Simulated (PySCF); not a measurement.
What ωB97X and PBE0 cost for C6H6BCl2

C6H6BCl2 (SMILES Cl[BH-](Cl)c1ccccc1) has 15 atoms, and is taken here with a charge of −1 and with spin multiplicity 1. An NMR calculation at the PBE0/pcSseg-1 level (197 basis functions) finished in 21 s in PySCF, on 1 thread of an Arm Neoverse V2. Every run below took under a minute.

Neighbour distances include: B–Cl 1.91 Å, C–C 1.40 to 1.41 Å, B–C 1.61 Å, C–H 1.09 to 1.10 Å. NMR calculation, computed with PySCF 2.14.0 (with in-house routines). Settings: pcSseg-1 (197 functions); density fitting. PBE0 took 21 s on 1 thread of an Arm Neoverse V2. Result: mean C shielding 46.5 ppm, mean H shielding 24.48 ppm, HOMO–LUMO gap 6.32 eV.

The geometry is the same as above. Single point, computed with PySCF 2.14.0 (with in-house routines). Settings: ma-def2-SVP (200 functions); density fitting; continuum solvent, dichloromethane. ωB97X-D3(BJ) took 12 s on 1 thread of an Arm Neoverse V2. Result: energy −1177.43916 hartree, HOMO–LUMO gap 10.29 eV.

Times are wall-clock times, each measured once on a host shared with other jobs, which makes it rough. The results hold for the settings shown, and need not be converged.
